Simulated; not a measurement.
What PBE and CCSD(T) cost for CHFSi

CHFSi has 4 atoms, and is taken here with a charge of +1 and with spin multiplicity 4, which need not be its ground state. A run at the CCSD(T)/def2-QZVPP level (214 basis functions) took 93 s, on 4 threads of an Intel Xeon Platinum 8259CL (Cascade Lake). Every run below took under five minutes.

Neighbour distances: Si–C 1.86 Å, C–F 1.33 Å, C–H 1.09 Å. Single points, computed with an electronic-structure code. Settings: unrestricted.

Method    Basis                       Energy (hartree)  Correlation energy (hartree)  Wall time  Hardware                                              Notes
PBE       cc-pVDZ (51 functions)      −427.26054        –                             1.6 s      1 thread, AMD EPYC 7R13 (Zen 3)
r²SCAN    cc-pVDZ (51 functions)      −427.45822        –                             4.3 s      1 thread, AMD EPYC 7R13 (Zen 3)
HF        cc-pVDZ (51 functions)      −426.37903        –                             1.0 s      1 thread, AMD EPYC 7R13 (Zen 3)
B3LYP     cc-pVDZ (51 functions)      −427.55829        –                             1.4 s      1 thread, AMD EPYC 7R13 (Zen 3)
PBE0      cc-pVDZ (51 functions)      −427.28123        –                             1.4 s      1 thread, AMD EPYC 7R13 (Zen 3)
ωB97M-V   cc-pVDZ (51 functions)      −427.47872        –                             5.5 s      1 thread, AMD EPYC 7R13 (Zen 3)
PBE-QIDH  cc-pVDZ (51 functions)      −427.13073        –                             3.1 s      1 thread, AMD EPYC 7R13 (Zen 3)                       7 frozen orbitals
RPA@PBE   cc-pVDZ (51 functions)      −426.92039        −0.58686                      2.7 s      1 thread, AMD EPYC 7R13 (Zen 3)                       7 frozen orbitals
CCSD(T)   cc-pVDZ (51 functions)      −426.75920        −0.38017                      4.1 s      1 thread, AMD EPYC 7R13 (Zen 3)                       7 frozen orbitals
CCSD(T)   def2-QZVPP (214 functions)  −426.96366        −0.50970                      93 s       4 threads, Intel Xeon Platinum 8259CL (Cascade Lake)  7 frozen orbitals
CCSDT(Q)  cc-pVDZ (51 functions)      −426.76203        −0.38299                      6.5 s      1 × NVIDIA H100 + 2 threads, AMD EPYC 7R13 (Zen 3)    7 frozen orbitals

No ratio to PBE/cc-pVDZ is drawn for the higher levels, because of different hardware or settings or searches for a lower state. CCSDT(Q)/cc-pVDZ lies 2.83 millihartree below CCSD(T)/cc-pVDZ.

The CCSD(T)/def2-QZVPP run was launched with:
    dft run in.yaml --threads 4 --pin off --events-out ev --progress --plain --max-ram 9574MiB

Times are wall-clock times, each measured once on a host shared with other jobs, which makes it rough. Other jobs may have used the GPU too. The times of the program are those of a development build of December 2026. Unless noted, its times include a search for a lower state from other starts. The results hold for the settings shown, and need not be converged.
